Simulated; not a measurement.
The cost of calculations on Cd2I3

Cd2I3 has 5 atoms, and is taken here as neutral and with spin multiplicity 2. A run at the RPA@PBE/def2-TZVP level (230 basis functions) finished in 25 s, on 4 threads of an Arm Neoverse V1, building on an earlier run. Every run below took under a minute.

Neighbour distances: Cd–I 2.63 to 2.95 Å. Single points, run with an electronic-structure code. Settings: unrestricted; core potential. Hardware for each run: 4 threads of an Arm Neoverse V1.

Method     Basis                       Energy (hartree)  Correlation energy (hartree)  Wall time  Notes
LDA        def2-TZVP (230 functions)   −1227.01480       –                             3.2 s      no search from other starts; started from an earlier run
PBE        def2-TZVPD (257 functions)  −1228.80353       –                             13 s
B97M-V     def2-TZVP (230 functions)   −1228.77447       –                             29 s       no search from other starts; started from an earlier run
r²SCAN-D4  def2-TZVP (230 functions)   −1229.30685       –                             15 s       no search from other starts; started from an earlier run
HF         def2-TZVP (230 functions)   −1223.92126       –                             8.0 s      no search from other starts; started from an earlier run
PBE0-D4    def2-TZVP (230 functions)   −1228.87655       –                             15 s       no search from other starts; started from an earlier run
MP2        def2-TZVP (230 functions)   −1226.38698       −2.46572                      16 s       12 frozen orbitals; no search from other starts; started from an earlier run
RPA@PBE    def2-TZVP (230 functions)   −1226.94177       −3.10697                      25 s       12 frozen orbitals; no search from other starts; started from an earlier run

No ratio to PBE/def2-TZVPD is drawn for the higher levels, since the runs differ in settings.

The RPA@PBE/def2-TZVP run was launched with:
    dft run in.yaml --threads 4 --pin off --events-out ev --progress --plain --max-ram 4787MiB

Each time is the wall time of a single run on a shared host, where other jobs can slow it. The times of the program are those of a development build of December 2026. Unless noted, its times include a search for a lower state from other starts. Results belong to these settings; their convergence is not shown here.
